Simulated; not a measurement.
# What PBE and CCSD(T) cost for LiAl2

LiAl2 has 3 atoms, and is taken here with a charge of −1 and with spin multiplicity 5, which need not be its ground state. A run at the CCSD(T)/def2-TZVPPD level (118 basis functions) needed 3.5 s, on 2 threads of an Arm Neoverse V2, building on an earlier run.

Neighbour distances: Al–Al 2.57 Å. No bond of normal length joins Li and Al2, which come within 3.42 Å. Single points, run with an electronic-structure code. Settings: unrestricted; no search from other starts. Each run used 2 threads of an Arm Neoverse V2.

| Method | Basis | Energy (hartree) | Correlation energy (hartree) | Wall time | Notes |
| --- | --- | --- | --- | --- | --- |
| BLYP-D4 | def2-TZVPD (103 functions) | −492.36035 | – | 1.4 s | started from an earlier run |
| PBE-D4 | def2-TZVPD (103 functions) | −492.06258 | – | 1.4 s | started from an earlier run |
| r²SCAN-D4 | def2-TZVPD (103 functions) | −492.28191 | – | 3.7 s | started from an earlier run |
| HF | def2-TZVPD (103 functions) | −491.25740 | – | 0.95 s | started from an earlier run |
| B3LYP-D4 | 6-31G (35 functions) | −492.34271 | – | 0.90 s |  |
| HSE06-D4 | def2-TZVPD (103 functions) | −492.09246 | – | 1.8 s | started from an earlier run |
| LC-ωPBE | def2-TZVPD (103 functions) | −492.13349 | – | 5.5 s | started from an earlier run |
| PBE-QIDH | def2-TZVPD (103 functions) | −491.91095 | – | 3.4 s | 10 frozen orbitals; started from an earlier run |
| MP2 | def2-TZVPD (103 functions) | −491.40476 | −0.14736 | 0.60 s | 10 frozen orbitals; started from an earlier run |
| RPA@PBE | def2-TZVPD (103 functions) | −491.56773 | −0.33418 | 1.9 s | 10 frozen orbitals; started from an earlier run |
| CCSD(T) | def2-TZVPPD (118 functions) | −491.44717 | −0.18929 | 3.5 s | 10 frozen orbitals; started from an earlier run |

No ratio to PBE-D4/def2-TZVPD is drawn for the higher levels, because of different settings or a start from an earlier run. The highest filled level lies above zero in at least one run, where the extra charge is then held only by the finite basis.

The CCSD(T)/def2-TZVPPD run was launched with `dft run in.yaml --threads 2 --pin off --events-out ev --progress --plain --max-ram 4352MiB`.

Times are wall-clock times, each measured once on a host shared with other jobs, which makes it rough. The program was a development build of December 2026, and later builds may differ in speed. The results hold for the settings shown, and need not be converged.
